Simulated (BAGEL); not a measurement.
# C3H3OS: results and run times by method

C3H3OS (SMILES [S-]C1=COC1) has 8 atoms, and is taken here with a charge of −1 and with spin multiplicity 1. A run at the B3LYP/6-31G* level (80 basis functions) finished in 8.4 s in BAGEL, on 1 thread of an Arm Neoverse V2.

Neighbour distances: C–S 1.68 Å, C–O 1.43 to 1.44 Å, C–C 1.35 to 1.52 Å, C–H 1.07 to 1.09 Å. Single points, run with BAGEL 1.2.2. Settings: 6-31G* (80 functions); density fitting with qzvpp-jkfit. Hardware for each run: 1 thread of an Arm Neoverse V2.

| Method | Energy (hartree) | HOMO–LUMO gap (eV) | Wall time |
| --- | --- | --- | --- |
| HF | −587.65636 | 11.78 | 1.6 s |
| B3LYP | −589.48749 | 5.18 | 8.4 s |
| PBE0 | −589.12111 | 5.60 | 7.8 s |

No ratio to HF is drawn for B3LYP or PBE0, because of a very short run. The highest filled level lies above zero in at least one run, where the extra charge is then held only by the finite basis.

The B3LYP run was launched with `BAGEL_NUM_THREADS=1 BAGEL calc.json > calc.out`.

Each time is the wall time of a single run on a host shared with other jobs, which makes it rough. Results belong to these settings; their convergence is not shown here.
